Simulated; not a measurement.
# C2H4N at 6 levels of theory: results, times and hardware

C2H4N (SMILES C=[C]N) has 7 atoms, and is taken here as neutral and with spin multiplicity 2. A run at the CCSD(T)/def2-TZVPP level (149 basis functions) needed 62 s, on 2 threads of an Arm Neoverse V2.

Neighbour distances: C–N 1.35 Å, C–C 1.32 Å, N–H 1.01 Å, C–H 1.08 to 1.09 Å. Single points, run with an electronic-structure code. Settings: def2-TZVPP (149 functions); unrestricted. Hardware for each run: 2 threads of an Arm Neoverse V2.
- PBE-D4: 2.0 s; energy −133.15735 hartree
- r²SCAN-D4: 4.4 s; energy −133.24712 hartree
- B3LYP-D4: 2.5 s; energy −133.33653 hartree
- PBE0-D4: 2.5 s; energy −133.16591 hartree
- ωB97M-V: 8.5 s; energy −133.26041 hartree
- CCSD(T) (3 frozen orbitals): 62 s; energy −133.03779 hartree, correlation energy −0.55678 hartree

No ratio to PBE-D4 is drawn for the higher levels, because of different settings or searches for a lower state.

The CCSD(T) run was launched with `dft run in.yaml --threads 2 --pin off --events-out ev --progress --plain --max-ram 4352MiB`.

Each time is the wall time of a single run on a shared host, where other jobs can slow it. The program was a development build of December 2026, and later builds may differ in speed. Unless noted, its times include a search for a lower state from other starts. The results hold for the settings shown, and need not be converged.
